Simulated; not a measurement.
# Timings for C4H2B: HF and r²SCAN

C4H2B (SMILES B#C[CH-]C#[C-].[H+]) has 7 atoms, and is taken here with a charge of −1 and with spin multiplicity 1. A run at the r²SCAN-D4/def2-SVPD level (116 basis functions) finished in 2.8 s, on 2 threads of an Arm Neoverse V1. Every run below took under ten seconds.

Neighbour distances: C–C 1.25 to 1.38 Å, B–C 1.34 Å, C–H 1.10 Å. No bond of normal length joins C4HB and H, which come within 13.61 Å. Single points, computed with an electronic-structure code. Each one ran with 2 threads of an Arm Neoverse V1.
- r²SCAN-D4 (def2-SVPD, 116 functions; no search from other starts): 2.8 s; energy −177.84878 hartree
- HF (STO-3G, 27 functions): 0.20 s; energy −174.26689 hartree

No ratio is drawn from the two times, since the runs differ in settings.

The r²SCAN-D4/def2-SVPD run was launched with `dft run input.yaml --threads 2 --pin off --max-ram 4350MiB --events-out events.jsonl --progress --plain --runs-dir runs`.

Each time is the wall time of a single run on a host shared with other jobs, which makes it rough. The program was a development build of December 2026, and later builds may differ in speed. Unless noted, its times include a search for a lower state from other starts. Results belong to these settings; their convergence is not shown here.
